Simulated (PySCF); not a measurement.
# What PBE and B3LYP cost for C5H6Ge

C5H6Ge (SMILES C#CC#[C][GeH2][CH3]) has 12 atoms, and is taken here as neutral and with spin multiplicity 1. An NMR calculation at the B3LYP/pcSseg-1 level (156 basis functions) needed 14 s in PySCF, on 1 thread of an Arm Neoverse V2.

Neighbour distances: Ge–C 1.91 to 1.95 Å, C–C 1.22 to 1.37 Å, Ge–H 1.54 Å, C–H 1.07 to 1.10 Å. NMR calculations, run with PySCF 2.14.0 (with in-house routines). Settings: pcSseg-1 (156 functions); density fitting. Each one ran with 1 thread of an Arm Neoverse V2.

| Method | Mean C shielding (ppm) | Mean H shielding (ppm) | HOMO–LUMO gap (eV) | Wall time |
| --- | --- | --- | --- | --- |
| B97-D | 120.3 | 29.38 | 4.46 | 19 s |
| PBE | 118.0 | 29.19 | 4.43 | 19 s |
| B3LYP | 116.5 | 29.41 | 5.96 | 14 s |

On like hardware and at like settings, B3LYP took about 0.75 times as long as PBE. A ratio under one can come from fewer iterations or a quieter host.

Times are wall-clock times, each measured once on a shared host, where other jobs can slow it. Results belong to these settings; their convergence is not shown here.
